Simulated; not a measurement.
# C5H6ClNS: results and run times by method

C5H6ClNS (SMILES Cn1cc(S)c(Cl)c1) has 14 atoms, and is taken here as neutral and with spin multiplicity 1. A run at the r²SCAN-D4/def2-SVP level (150 basis functions) finished in 0.72 s, on 4 threads of an AMD EPYC 9R45 (Zen 5).

Neighbour distances include: C–Cl 1.72 Å, C–S 1.76 Å, C–N 1.36 to 1.44 Å, C–C 1.37 to 1.41 Å. Single points, computed with an electronic-structure code. Each one ran with 4 threads of an AMD EPYC 9R45 (Zen 5).

| Method | Basis | Energy (hartree) | Wall time | Notes |
| --- | --- | --- | --- | --- |
| r²SCAN-D4 | def2-SVP (150 functions) | −1106.62221 | 0.72 s | no search from other starts |
| HF | STO-3G (54 functions) | −1091.98687 | 0.14 s |  |

No ratio is drawn from the two times, since the runs differ in settings.

The r²SCAN-D4/def2-SVP run was launched with `dft run input.yaml --threads 4 --pin off --max-ram 7830MiB --events-out events.jsonl --progress --plain --runs-dir runs`.

Each time is the wall time of a single run on a host shared with other jobs, which makes it rough. The times of the program are those of a development build of December 2026. Unless noted, its times include a search for a lower state from other starts. The results hold for the settings shown, and need not be converged.
